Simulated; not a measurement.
# The cost of calculations on LaAl47N48

The system is a supercell of composition LaAl47N48 with a charge of −1 per cell. A relaxation of the atoms at the HSE06 level (96 atoms, 1×1×1 shifted k mesh) needed 54 s, on one NVIDIA GB200 GPU and 8 threads of an Arm Neoverse V2.

Starting cell: 96 atoms, edges of 9.341, 10.787 and 9.967 Å, angles of 90°, 10.46 Å³ per atom. Relaxation of the atoms, computed with an electronic-structure code. Further output: populations and analysis of states. Settings: plane waves to 420 eV with PAW; a 1×1×1 shifted k mesh; spin-polarised; symmetry off. HSE06 took 54 s on one NVIDIA GB200 GPU and 8 threads of an Arm Neoverse V2. Result: gap 1.44 eV, net moment 1.00 μB.

Starting cell: 96 atoms, edges of 9.341, 10.787 and 9.967 Å, angles of 90°, 10.46 Å³ per atom. Its atoms' positions may differ from those above. Relaxation of the atoms, run with an electronic-structure code. Further output: populations. Settings: plane waves to 420 eV with PAW; a 1×1×1 shifted k mesh; spin-polarised; symmetry off. PBEsol took 9.2 s on one NVIDIA GB200 GPU and 8 threads of an Arm Neoverse V2. Result: gap 0.27 eV, net moment 1.00 μB.

The HSE06 run was launched with `dft run in.yaml --threads 8 --pin off --max-ram 118750MiB --runs-dir r --events-out ev --progress --plain --backend cuda --devices 0, --max-vram 170GiB`.

Times are wall-clock times, each measured once on a host shared with other jobs, which makes it rough. Other jobs may have used the GPU too. The program was a development build of December 2026, and later builds may differ in speed. With spin, its times can include a search for a lower state. Gaps lie between the cell's highest filled and lowest empty level on the k mesh. The results hold for the settings shown, and need not be converged.
